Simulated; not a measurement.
# C2H9ClSi3 at 2 levels of theory: results, times and hardware

C2H9ClSi3 (SMILES ClCC1[SiH2][SiH2][SiH2]1) has 15 atoms, and is taken here as neutral and with spin multiplicity 1. A run at the r²SCAN-D4/def2-SVP level (145 basis functions) needed 4.8 s, on 2 threads of an Intel Xeon at 2.7 GHz. Every run below took under ten seconds.

Neighbour distances include: Si–Si 2.34 Å, C–Cl 1.80 Å, Si–C 1.95 Å, C–C 1.50 Å. Single points, computed with an electronic-structure code. Each run used 2 threads of an Intel Xeon at 2.7 GHz.
- r²SCAN-D4 (def2-SVP, 145 functions; no search from other starts): 4.8 s; energy −1409.65631 hartree, HOMO–LUMO gap 5.31 eV
- HF (STO-3G, 55 functions): 0.61 s; energy −1391.47175 hartree

No ratio is drawn from the two times, since the runs differ in settings.

The r²SCAN-D4/def2-SVP run was launched with `dft run input.yaml --threads 2 --pin off --max-ram 5220MiB --events-out events.jsonl --progress --plain --runs-dir runs`.

Each time is the wall time of a single run on a host shared with other jobs, which makes it rough. The program was a development build of December 2026, and later builds may differ in speed. Unless noted, its times include a search for a lower state from other starts. The results hold for the settings shown, and need not be converged.
